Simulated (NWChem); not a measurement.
# VNH2SClF at 3 levels of theory: results, times and hardware

VNH2SClF (SMILES [NH2][V]([F])(=[S])[Cl]) has 7 atoms, and is taken here as neutral and with spin multiplicity 1. A run at the B3LYP/6-31G* level (102 basis functions) took 2.8 min in NWChem, on 1 thread of an Intel Xeon Platinum 8488C (Sapphire Rapids). Every run below took under five minutes.

Neighbour distances include: V–Cl 2.15 Å, V–S 1.99 Å, V–F 1.73 Å, V–N 1.79 Å. Single points with forces, run with NWChem 7.3.0. Each run used 1 thread of an Intel Xeon Platinum 8488C (Sapphire Rapids).

| Method | Basis | Energy (hartree) | HOMO–LUMO gap (eV) | Dipole (D) | Wall time |
| --- | --- | --- | --- | --- | --- |
| TPSS | 6-31G* (102 functions) | −1958.37267 | 2.79 | 3.59 | 3.8 min |
| HF | 3-21G (75 functions) | −1945.38377 | – | – | 26 s |
| B3LYP | 6-31G* (102 functions) | −1958.28290 | 4.26 | 3.56 | 2.8 min |

With matching settings and hardware, B3LYP/6-31G* took about 0.73 times as long as TPSS/6-31G*. A ratio under one can come from fewer iterations or a quieter host.

The B3LYP/6-31G* run was launched with `python run.py`.

Times are wall-clock times, each measured once on a shared host, where other jobs can slow it. Results belong to these settings; their convergence is not shown here.
